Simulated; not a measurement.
# Timings for As2O3: LDA, r²SCAN and more

The system is a crystal of composition As2O3. A relaxation of cell and atoms at the r²SCAN level (20 atoms, 4×4×4 k mesh) finished in 6.9 min, on 8 threads of an Intel Xeon 6975P-C (Granite Rapids). Every run below took under ten minutes.

Starting cell: 20 atoms, space group P2_1, edges of 8.827, 4.612 and 8.923 Å, angles of 90°, 105.6° and 90°, 17.50 Å³ per atom. Relaxations of cell and atoms, computed with an electronic-structure code. Settings: a 4×4×4 k mesh; no spin polarisation.

| Method | Basis | Relaxed volume (Å³/atom) | Gap (eV) | Wall time | Hardware |
| --- | --- | --- | --- | --- | --- |
| LDA | PAW (an earlier set), 420 eV | 15.14 | 3.25 | 5.9 min | 8 threads, Intel Xeon Platinum 8259CL (Cascade Lake) |
| PBEsol | PAW (an earlier set), 420 eV | 16.61 | 3.35 | 6.3 min | 8 threads, Intel Xeon Platinum 8259CL (Cascade Lake) |
| r²SCAN | PAW (an earlier set), 500 eV | 16.94 | 3.90 | 6.9 min | 8 threads, Intel Xeon 6975P-C (Granite Rapids) |

No ratio to LDA is drawn for r²SCAN, since the runs differ in hardware and settings.

The r²SCAN run was launched with `dft run input.yaml --threads 8 --pin off --max-ram 22528MiB --backend cpu --events-out ev --progress --plain --runs-dir out`.

Each time is the wall time of a single run on a host shared with other jobs, which makes it rough. The program was a development build of December 2026, and later builds may differ in speed. Gaps are read on the k mesh, which can miss the band edges. Results belong to these settings; their convergence is not shown here.
